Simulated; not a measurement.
# W3B3 at 7 levels of theory: results, times and hardware

W3B3 has 6 atoms, and is taken here as neutral and with spin multiplicity 2. A run at the MP2/def2-TZVP level (213 basis functions) needed 23 s, on 4 threads of an Arm Neoverse V1, building on an earlier run.

Neighbour distances: W–W 2.50 to 3.85 Å, W–B 2.01 to 2.20 Å. Single points, computed with an electronic-structure code. Settings: def2-TZVP (213 functions); unrestricted; no search from other starts; core potential; started from an earlier run. Hardware for each run: 4 threads of an Arm Neoverse V1.

| Method | Energy (hartree) | Correlation energy (hartree) | Dipole (D) | Wall time | Notes |
| --- | --- | --- | --- | --- | --- |
| PBE-D4 | −275.65272 | – | 3.04 | 9.0 s | also forces |
| r²SCAN-D4 | −275.66364 | – | – | 21 s |  |
| BHLYP-D4 | −275.08195 | – | – | 38 s |  |
| CAM-B3LYP-D4 | −275.29386 | – | – | 36 s |  |
| PBE0-D4 | −275.45454 | – | – | 14 s |  |
| PBE-QIDH | −275.06409 | – | – | 31 s | 3 frozen orbitals |
| MP2 | −274.32544 | −1.47432 | – | 23 s | 3 frozen orbitals |

No ratio to PBE-D4 is drawn for the higher levels, since the runs differ in settings. ⟨S²⟩ of the unrestricted determinant reaches 4.76, against 0.75 for a pure spin state.

The MP2 run was launched with `dft run in.yaml --threads 4 --pin off --events-out ev --progress --plain --max-ram 4787MiB`.

Each time is the wall time of a single run on a shared host, where other jobs can slow it. The times of the program are those of a development build of December 2026. Results belong to these settings; their convergence is not shown here.
